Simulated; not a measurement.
How long does PBE0 take for GeNH2O?

GeNH2O (SMILES [NH2+]1[O][Ge]1) has 5 atoms, and is taken here with a charge of +1 and with spin multiplicity 3, which need not be its ground state. A run at the PBE0/def2-TZVPD level (149 basis functions) needed 34 s, on 1 thread of an Intel Xeon 6975P-C (Granite Rapids). Every run below took under a minute.

Neighbour distances: Ge–O 1.84 Å, Ge–N 2.10 Å, N–O 1.47 Å, N–H 1.04 Å. Single point, run with an electronic-structure code. Settings: def2-TZVPD (149 functions); unrestricted. PBE0 took 34 s on 1 thread of an Intel Xeon 6975P-C (Granite Rapids). Result: energy −2207.37364 hartree.

Another geometry was used too. Neighbour distances: Ge–O 1.76 Å, Ge–N 2.03 Å, N–O 1.45 Å, N–H 1.03 Å. Single point, run with an electronic-structure code. Settings: def2-SVP (70 functions); unrestricted; no search from other starts. r²SCAN-D4 took 1.9 s on 1 thread of an Intel Xeon 6975P-C (Granite Rapids). Result: energy −2207.27378 hartree.

The PBE0/def2-TZVPD run was launched with:
    dft run input.yaml --threads 1 --pin off --max-ram 2610MiB --events-out events.jsonl --progress --plain --runs-dir runs

Times are wall-clock times, each measured once on a host shared with other jobs, which makes it rough. The times of the program are those of a development build of December 2026. Unless noted, its times include a search for a lower state from other starts. Results belong to these settings; their convergence is not shown here.
